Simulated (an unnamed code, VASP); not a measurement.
# How long does G₀W₀@PBE take for InGaN2?

The system is a crystal of composition InGaN2. A run at the G₀W₀@PBE level (4 atoms, 6×6×6 k mesh) needed 3.7 min in the unnamed code, on one NVIDIA H100 GPU and 2 threads of an AMD EPYC 7R13 (Zen 3).

Cell: 4 atoms, space group R3m, edges of 5.853 Å, angles of 33.3°, 13.46 Å³ per atom. Single points, run with the unnamed code. Settings: no spin polarisation.

| Method | Basis | k mesh | Gap (eV) | Pressure (GPa) | Largest force (eV/Å) | Wall time | Hardware | Notes |
| --- | --- | --- | --- | --- | --- | --- | --- | --- |
| PBE | PAW, 420 eV | 6×6×6 | 0.22 | 4.8 | 0.113 | 2.9 s | 4 threads, Arm Neoverse N1 | also forces, stress and fields on a grid |
| r²SCAN | PAW, 500 eV | 8×8×8 | 0.53 | 0.0 | 0.002 | 9.5 s | 2 threads, AMD EPYC 7R43 (Zen 3) | also forces, stress and bands on a path |
| HSE06 | PAW, 420 eV | 6×6×6 | 1.25 | −0.9 | 0.171 | 74 s | 4 threads, Arm Neoverse V2 | also forces, stress and bands on a path |
| PBE0 | PAW, 420 eV | 6×6×6 | 1.89 | −1.1 | 0.171 | 2.5 min | 2 threads, AMD EPYC 7R43 (Zen 3) | also forces, stress and bands on a path |
| G₀W₀@HSE06 | PAW, 420 eV | 6×6×6 | 1.46 | – | – | 1.9 min | 1 × NVIDIA H100 + 2 threads, AMD EPYC 7R13 (Zen 3) | 295 empty bands; screening to 180 eV; contour deformation |
| G₀W₀@PBE | PAW, 420 eV | 6×6×6 | 0.70 | – | – | 3.7 min | 1 × NVIDIA H100 + 2 threads, AMD EPYC 7R13 (Zen 3) | 572 empty bands; screening to 260 eV; contour deformation |
| G₀W₀@PBE0 | PAW, 420 eV | 6×6×6 | 1.66 | – | – | 1.9 min | 1 × NVIDIA H100 + 2 threads, AMD EPYC 7R13 (Zen 3) | 295 empty bands; screening to 180 eV; contour deformation |

No ratio to PBE is drawn for the higher levels, since the runs differ in hardware and settings. From PBE to HSE06 the gap goes from 0.22 to 1.25 eV. The 1.46 eV of G₀W₀@HSE06 is a quasiparticle gap; its starting point has 1.25 eV.

The cell is the same as above. Single points, computed with VASP 6.6.1. Settings: a 6×6×6 k mesh; no spin polarisation. Each run used 1 MPI rank on an AMD EPYC (Zen 5).

| Method | Basis | Gap (eV) | Pressure (GPa) | Largest force (eV/Å) | Notes |
| --- | --- | --- | --- | --- | --- |
| PBE | PAW (Ga_d, In_d, N), 600 eV | 0.21 | 4.9 | 0.088 | also forces and stress |
| r²SCAN | PAW (Ga_d, In_d, N), 660 eV | 0.53 | 0.7 | 0.039 | also forces, stress and fields on a grid |
| G₀W₀@PBE | PAW (Ga_d_GW, In_d_GW, N_GW), 500 eV | 0.73 | – | – | 140 bands; screening to 100 eV; PRECFOCK = Fast |

The 0.73 eV of G₀W₀@PBE is a quasiparticle gap; its starting point has 0.23 eV.

Starting cell: 8 atoms, space group R3m, edges of 3.352, 3.352 and 13.407 Å, angles of 60°, 13.31 Å³ per atom. Relaxations of cell and atoms, run with the unnamed code. Settings: a 9×9×8 k mesh; no spin polarisation.

| Method | Basis | Relaxed volume (Å³/atom) | Gap (eV) | Wall time | Hardware |
| --- | --- | --- | --- | --- | --- |
| PBE | PAW (an earlier set), 420 eV | 13.89 | none | 82 s | 4 threads, Intel Xeon Platinum 8375C (Ice Lake) |
| r²SCAN | PAW (an earlier set), 500 eV | 13.46 | 0.44 | 2.1 min | 4 threads, Intel Xeon Platinum 8488C (Sapphire Rapids) |

No ratio is drawn from the two times, since the runs differ in hardware and settings.

The r²SCAN (unnamed code, relaxation) run was launched with `dft run input.yaml --threads 4 --pin off --max-ram 12288MiB --backend cpu --events-out ev --progress --plain --runs-dir out`.

Each time is the wall time of a single run on a shared host, where other jobs can slow it. Other jobs may have used the GPU too. The times of the unnamed code are those of a development build of December 2026. Gaps are read on the k mesh, which can miss the band edges. The results hold for the settings shown, and need not be converged.
